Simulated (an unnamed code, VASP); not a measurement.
# CsTe2O6 at 2 levels of theory: results, times and hardware

The system is a crystal of composition CsTe2O6. A run at the r²SCAN level (18 atoms, 5×5×5 k mesh) finished in 72 min in VASP, with 1 MPI rank on an AMD EPYC 7R43 (Zen 3).

Cell: 18 atoms, space group Fd-3m, edges of 7.373 Å, angles of 60°, 15.75 Å³ per atom. Single points with forces, stress and field gradients, run with VASP 6.6.1. Settings: plane waves to 520 eV with PAW (Cs_sv, O, Te); a 5×5×5 k mesh.

| Method | Gap (eV) | Pressure (GPa) | Largest force (eV/Å) | Wall time | Hardware | Notes |
| --- | --- | --- | --- | --- | --- | --- |
| PBE | 0.14 | 5.8 | 0.416 | 9.0 min | 1 MPI rank, Intel Xeon Platinum 8488C (Sapphire Rapids) | spin-polarised; also populations |
| r²SCAN | 0.16 | 0.1 | 0.003 | 72 min | 1 MPI rank, AMD EPYC 7R43 (Zen 3) | no spin polarisation |

No cost ratio is given, since the runs differ in hardware and settings. The time of r²SCAN includes a first step with PBE, which took 8.1 min.

Starting cell: 18 atoms, space group Fd-3m, edges of 7.298 Å, angles of 60°, 15.27 Å³ per atom. Relaxation of cell and atoms, run with the unnamed code. Settings: plane waves to 500 eV with PAW (an earlier set); a 6×6×6 k mesh; no spin polarisation; r²SCAN. Result: relaxed volume 15.80 Å³/atom, no gap.

Each step of the r²SCAN (VASP) run was launched with `mpirun -np 1 vasp_std > vasp.out`.

Times are wall-clock times, each measured once on a host shared with other jobs, which makes it rough. Gaps are read on the k mesh, which can miss the band edges. Results belong to these settings; their convergence is not shown here.
